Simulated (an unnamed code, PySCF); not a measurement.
CH4SZn: results and run times by method

CH4SZn has 7 atoms, and is taken here as neutral and with spin multiplicity 1. A run at the CCSD(T)/def2-TZVPP level (193 basis functions) took 41 s in the unnamed code, on 4 threads of an Intel Xeon at 2.5 GHz. Every run below took under a minute.

Neighbour distances: Zn–S 2.18 Å, Zn–C 1.93 Å, S–H 1.34 Å, C–H 1.09 Å. The geometry need not be a minimum. Single points, run with the unnamed code. Each run used 4 threads of an Intel Xeon at 2.5 GHz.

Method     Basis                       Energy (hartree)  Correlation energy (hartree)  HOMO–LUMO gap (eV)  Wall time  Notes
LDA        def2-TZVPP (193 functions)  −2213.50626       –                             –                   1.5 s
PBE-D4     def2-TZVPP (193 functions)  −2217.66928       –                             –                   2.1 s
B97M-V     def2-TZVPP (193 functions)  −2217.70578       –                             –                   6.5 s
r²SCAN-D4  def2-TZVPP (193 functions)  −2218.09742       –                             –                   3.9 s
B3LYP-D4   def2-TZVPP (193 functions)  −2218.24390       –                             –                   2.9 s
PBE0-D4    def2-TZVPP (193 functions)  −2217.72734       –                             6.79                3.5 s
ωB97M-V    def2-TZVPP (193 functions)  −2218.01397       –                             –                   8.1 s
PBE-QIDH   def2-TZVPP (193 functions)  −2217.38646       –                             –                   6.0 s      15 frozen orbitals
MP2        def2-QZVPP (347 functions)  −2216.57951       −0.93647                      –                   16 s       15 frozen orbitals
RPA@PBE    def2-TZVPP (193 functions)  −2216.78962       −1.26127                      –                   4.8 s      15 frozen orbitals
CCSD(T)    def2-TZVPP (193 functions)  −2216.47547       −0.88745                      –                   41 s       15 frozen orbitals

At the same numerical settings on the same kind of machine, PBE-QIDH/def2-TZVPP took about 2.9 times as long as PBE-D4/def2-TZVPP, RPA@PBE/def2-TZVPP about 2.3 times and CCSD(T)/def2-TZVPP about 20 times. No ratio to PBE-D4/def2-TZVPP is drawn for MP2/def2-QZVPP, since the runs differ in settings.

Neighbour distances: Zn–S 2.18 Å, Zn–C 1.93 Å, S–H 1.34 Å, C–H 1.09 Å. Single points, computed with PySCF 2.14.0.

Method     Basis                      Energy (hartree)  Correlation energy (hartree)  HOMO–LUMO gap (eV)  Notes
MP2        def2-TZVP (140 functions)  −2216.60997       −1.02408                      –                   11 frozen orbitals
G₀W₀@BP86  6-31G* (74 functions)      –                 –                             10.19

The GW gap is that between quasiparticle levels.

The CCSD(T)/def2-TZVPP run was launched with:
    dft run in.yaml --threads 4 --pin off --events-out ev --progress --plain --max-ram 9574MiB

Each time is the wall time of a single run on a shared host, where other jobs can slow it. The times of the unnamed code are those of a development build of December 2026. Unless noted, its times include a search for a lower state from other starts. Results belong to these settings; their convergence is not shown here.
